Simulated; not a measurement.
# C2H4Al2F: results and run times by method

C2H4Al2F has 9 atoms, and is taken here as neutral and with spin multiplicity 2. A run at the r²SCAN-D4/def2-SVP level (98 basis functions) needed 4.2 s, on 2 threads of an Arm Neoverse V1.

Neighbour distances include: Al–Al 2.82 Å, Al–F 1.77 to 1.88 Å, Al–C 2.03 Å, C–C 1.34 Å. Single points, computed with an electronic-structure code. Settings: unrestricted. Each one ran with 2 threads of an Arm Neoverse V1.
- r²SCAN-D4 (def2-SVP, 98 functions; no search from other starts): 4.2 s; energy −662.89284 hartree
- HF (STO-3G, 37 functions): 0.28 s; energy −653.20577 hartree

No ratio is drawn from the two times, since the runs differ in settings. ⟨S²⟩ of the unrestricted determinant reaches 1.08, against 0.75 for a pure spin state.

The r²SCAN-D4/def2-SVP run was launched with `dft run input.yaml --threads 2 --pin off --max-ram 4350MiB --events-out events.jsonl --progress --plain --runs-dir runs`.

Times are wall-clock times, each measured once on a host shared with other jobs, which makes it rough. The times of the program are those of a development build of December 2026. Unless noted, its times include a search for a lower state from other starts. The results hold for the settings shown, and need not be converged.
